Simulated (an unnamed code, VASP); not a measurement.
# The cost of calculations on InGaP2

The system is a crystal of composition InGaP2. A run at the G₀W₀@PBE level (4 atoms, 4×4×4 k mesh) took 9.3 s in the unnamed code, on one NVIDIA H100 GPU and 2 threads of an AMD EPYC 7R13 (Zen 3).

Cell: 4 atoms, space group R3m, edges of 7.035 Å, angles of 33.5°, 23.62 Å³ per atom. Single points, run with the unnamed code. Settings: no spin polarisation.

| Method | Basis | k mesh | Gap (eV) | Pressure (GPa) | Largest force (eV/Å) | Wall time | Hardware | Notes |
| --- | --- | --- | --- | --- | --- | --- | --- | --- |
| PBE | PAW, 420 eV | 8×8×8 | 0.55 | 0.1 | 0.062 | 6.4 s | 2 threads, Intel Xeon at 2.7 GHz | also forces and stress |
| r²SCAN | PAW, 500 eV | 8×8×8 | 0.95 | −1.9 | 0.048 | 18 s | 1 thread, Intel Xeon at 2.3 GHz | also forces and stress |
| HSE06 | PAW, 420 eV | 6×6×6 | 1.34 | −1.9 | 0.094 | 3.1 min | 1 × NVIDIA H100 + 2 threads, AMD EPYC 7R13 (Zen 3) | also forces, stress and bands on a path |
| PBE0 | PAW, 420 eV | 6×6×6 | 1.94 | −2.1 | 0.097 | 3.0 min | 1 × NVIDIA H100 + 2 threads, AMD EPYC 7R13 (Zen 3) | also forces, stress and bands on a path |
| G₀W₀@HSE06 | PAW, 420 eV | 4×4×4 | 1.58 | – | – | 59 s | 1 × NVIDIA H100 + 2 threads, AMD EPYC 7R13 (Zen 3) | 281 empty bands; screening to 120 eV; contour deformation |
| G₀W₀@PBE | PAW, 420 eV | 4×4×4 | 1.13 | – | – | 9.3 s | 1 × NVIDIA H100 + 2 threads, AMD EPYC 7R13 (Zen 3) | 281 empty bands; screening to 120 eV; contour deformation |
| G₀W₀@PBEsol | PAW, 420 eV | 4×4×4 | 1.01 | – | – | 42 s | 1 × NVIDIA H100 + 2 threads, AMD EPYC 7R13 (Zen 3) | 699 empty bands; screening to 220 eV; contour deformation |

No ratio to PBE is drawn for the higher levels, since the runs differ in hardware and settings. The 1.58 eV of G₀W₀@HSE06 is a quasiparticle gap; its starting point has 1.37 eV.

Starting cell: 4 atoms, space group R3m, edges of 4.015, 4.015 and 6.954 Å, angles of 73.2°, 73.2° and 60°, 22.88 Å³ per atom. Relaxations of cell and atoms, computed with VASP 6.6.1. Settings: a 6×6×6 k mesh; no spin polarisation.

| Method | Basis | Relaxed volume (Å³/atom) | Gap (eV) | Hardware |
| --- | --- | --- | --- | --- |
| PBEsol | PAW (Ga_d, In_d, P), 500 eV | 22.70 | 0.66 | 1 MPI rank, Intel Xeon |
| r²SCAN | PAW (Ga_d, In_d, P), 550 eV | 22.94 | 1.09 | 1 MPI rank, AMD EPYC (Zen 5) |

Each step of the r²SCAN (VASP) run was launched with `mpirun -np 1 vasp_std > vasp.out`.

Each time is the wall time of a single run on a host shared with other jobs, which makes it rough. Other jobs may have used the GPU too. The times of the unnamed code are those of a development build of December 2026. Gaps are read on the k mesh, which can miss the band edges. The results hold for the settings shown, and need not be converged.
